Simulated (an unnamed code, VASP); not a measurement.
# The cost of calculations on PbIF

The system is a slab of composition PbIF. A run at the HSE06 level (3 atoms, 6×6×1 k mesh) took 3.5 min in the unnamed code, on 4 threads of an Arm Neoverse V2.

Cell: 3 atoms, edges of 4.220, 4.220 and 29.606 Å, angles of 90°, 90° and 120°. Single points with forces, stress and bands on a path, computed with the unnamed code. Settings: no spin polarisation. Hardware for each run: 4 threads of an Arm Neoverse V2.

| Method | Basis | k mesh | Gap (eV) | Largest force (eV/Å) | Wall time |
| --- | --- | --- | --- | --- | --- |
| PBE | PAW, 420 eV | 12×12×1 | 3.02 | 0.148 | 10 s |
| r²SCAN | PAW, 500 eV | 12×12×1 | 3.47 | 0.002 | 18 s |
| HF | PAW, 420 eV | 6×6×1 | 8.42 | 0.348 | 4.3 min |
| HSE06 | PAW, 420 eV | 6×6×1 | 3.87 | 0.089 | 3.5 min |
| PBE0 | PAW, 420 eV | 6×6×1 | 4.56 | 0.088 | 3.1 min |

On like hardware and at like settings, PBE0 took about 0.72 times as long as HF. A ratio under one can come from fewer iterations or a quieter host.

The cell is the same as above. Single points with forces and stress, run with VASP 6.6.1. Settings: no spin polarisation.

| Method | Basis | k mesh | Gap (eV) | Largest force (eV/Å) |
| --- | --- | --- | --- | --- |
| PBE | PAW (F, I, Pb_d), 520 eV | 12×12×1 | 3.01 | 0.151 |
| r²SCAN | PAW (F, I, Pb_d), 580 eV | 12×12×1 | 3.47 | 0.010 |
| HSE06 | PAW (F, I, Pb_d), 520 eV | 6×6×1 | 3.87 | 0.083 |

The starting cell is the same as above. Relaxation of the atoms and part of the cell, computed with the unnamed code. Further output: fields on a grid. Settings: plane waves to 420 eV with PAW; a 6×6×1 k mesh; no spin polarisation. HSE06 took 8.8 min on 4 threads of an Arm Neoverse V2. Result: gap 3.91 eV.

Another structure of this composition, at the start: 3 atoms, edges of 4.243, 4.243 and 29.606 Å, angles of 90°, 90° and 120°. Relaxations of the atoms and part of the cell, run with the unnamed code. Further output: fields on a grid. Settings: a 6×6×1 k mesh; no spin polarisation. Each run used 4 threads of an Arm Neoverse V2.

| Method | Basis | Gap (eV) | Wall time |
| --- | --- | --- | --- |
| LDA | PAW, 420 eV | 2.93 | 19 s |
| r²SCAN | PAW, 500 eV | 3.47 | 32 s |

No cost ratio is given, since the runs differ in settings.

The HSE06 (unnamed code, single point) run was launched with `dft run input.yaml --threads 4 --pin off --max-ram 5529MiB --backend cpu --events-out ev --progress --plain --runs-dir out`.

Times are wall-clock times, each measured once on a host shared with other jobs, which makes it rough. The unnamed code was a development build of December 2026, and later builds may differ in speed. Gaps lie between the cell's highest filled and lowest empty level on the k mesh. The results hold for the settings shown, and need not be converged.
